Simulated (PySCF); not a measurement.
# How long does PBE0 take for C8H7N?

C8H7N (SMILES C=C1C=CC1=C(C)C#N) has 16 atoms, and is taken here as neutral and with spin multiplicity 1. A TDDFT calculation at the PBE0/def2-SVPD level (236 basis functions) took 48 s in PySCF, on 1 thread of an Arm Neoverse V2. Every run below took under a minute.

Neighbour distances: C–N 1.15 Å, C–C 1.32 to 1.50 Å, C–H 1.07 to 1.09 Å. TDDFT calculations with polarisability and fields on a grid, run with PySCF 2.14.0 (with in-house routines). Settings: def2-SVPD (236 functions); density fitting. Each run used 1 thread of an Arm Neoverse V2.
- revPBE (3 singlets; Tamm–Dancoff): 47 s; lowest singlet excitation 3.99 eV, HOMO–LUMO gap 3.50 eV
- PBE0 (6 singlets and 2 triplets): 48 s; lowest singlet excitation 4.48 eV, HOMO–LUMO gap 5.33 eV

No ratio is drawn from the two times, since the runs differ in settings.

Times are wall-clock times, each measured once on a host shared with other jobs, which makes it rough. The results hold for the settings shown, and need not be converged.
